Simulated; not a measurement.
# The cost of calculations on C4H6N2SSe

C4H6N2SSe (SMILES SCn1cc([SeH])cn1) has 14 atoms, and is taken here as neutral and with spin multiplicity 1. A run at the r²SCAN-D4/def2-SVP level (164 basis functions) finished in 2.8 s, on 4 threads of an Arm Neoverse V2. Every run below took under ten seconds.

Neighbour distances include: C–Se 1.89 Å, C–S 1.84 Å, N–N 1.33 Å, C–N 1.31 to 1.42 Å. Single points, computed with an electronic-structure code. Hardware for each run: 4 threads of an Arm Neoverse V2.

| Method | Basis | Energy (hartree) | Wall time | Notes |
| --- | --- | --- | --- | --- |
| r²SCAN-D4 | def2-SVP (164 functions) | −3064.45790 | 2.8 s | no search from other starts |
| HF | STO-3G (63 functions) | −3027.28156 | 0.30 s |  |

No ratio is drawn from the two times, since the runs differ in settings.

The r²SCAN-D4/def2-SVP run was launched with `dft run input.yaml --threads 4 --pin off --max-ram 7830MiB --events-out events.jsonl --progress --plain --runs-dir runs`.

Each time is the wall time of a single run on a shared host, where other jobs can slow it. The times of the program are those of a development build of December 2026. Unless noted, its times include a search for a lower state from other starts. Results belong to these settings; their convergence is not shown here.
